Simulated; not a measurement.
# AlGeN2H6F at 2 levels of theory: results, times and hardware

AlGeN2H6F has 11 atoms, and is taken here with a charge of −1 and with spin multiplicity 2. A run at the HSE06-D4/cc-pVTZ level (251 basis functions) needed 15 s, on 4 threads of an Arm Neoverse V1. Every run below took under a minute.

Neighbour distances include: Ge–F 1.75 Å, Ge–N 1.80 to 1.82 Å, Al–N 1.78 Å, Ge–H 1.53 Å. Single points, run with an electronic-structure code. Settings: unrestricted. Each run used 4 threads of an Arm Neoverse V1.
- B3LYP5 (def2-mTZVPP, 160 functions; also forces): 18 s; energy −2532.33590 hartree
- HSE06-D4 (cc-pVTZ, 251 functions): 15 s; energy −2531.99167 hartree

No cost ratio is given, since the runs differ in settings.

The HSE06-D4/cc-pVTZ run was launched with `dft run in.yaml --threads 4 --pin off --events-out ev --progress --plain --max-ram 10444MiB`.

Times are wall-clock times, each measured once on a shared host, where other jobs can slow it. The times of the program are those of a development build of December 2026. Unless noted, its times include a search for a lower state from other starts. Results belong to these settings; their convergence is not shown here.
